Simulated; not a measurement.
Timings for C5H4FOS: r²SCAN and PBE0

C5H4FOS (SMILES Oc1cc[s+]c(F)c1) has 12 atoms, and is taken here with a charge of +1 and with spin multiplicity 3, which need not be its ground state. A run at the PBE0/def2-SVPD level (205 basis functions) took 19 s, on 4 threads of an Arm Neoverse V1.

Neighbour distances include: C–S 1.72 to 1.73 Å, C–F 1.31 Å, C–O 1.32 Å, C–C 1.37 to 1.43 Å. Single point, run with an electronic-structure code. Settings: def2-SVPD (205 functions); unrestricted. PBE0 took 19 s on 4 threads of an Arm Neoverse V1. Result: energy −764.88340 hartree.

Another geometry was used too. Neighbour distances include: C–S 1.71 to 1.72 Å, C–F 1.31 Å, C–O 1.30 Å, C–C 1.36 to 1.42 Å. Single point, run with an electronic-structure code. Settings: def2-SVP (136 functions); unrestricted; no search from other starts. r²SCAN-D4 took 5.1 s on 4 threads of an Arm Neoverse V1. Result: energy −765.17812 hartree.

The PBE0/def2-SVPD run was launched with:
    dft run input.yaml --threads 4 --pin off --max-ram 7830MiB --events-out events.jsonl --progress --plain --runs-dir runs

Each time is the wall time of a single run on a shared host, where other jobs can slow it. The program was a development build of December 2026, and later builds may differ in speed. Unless noted, its times include a search for a lower state from other starts. The results hold for the settings shown, and need not be converged.
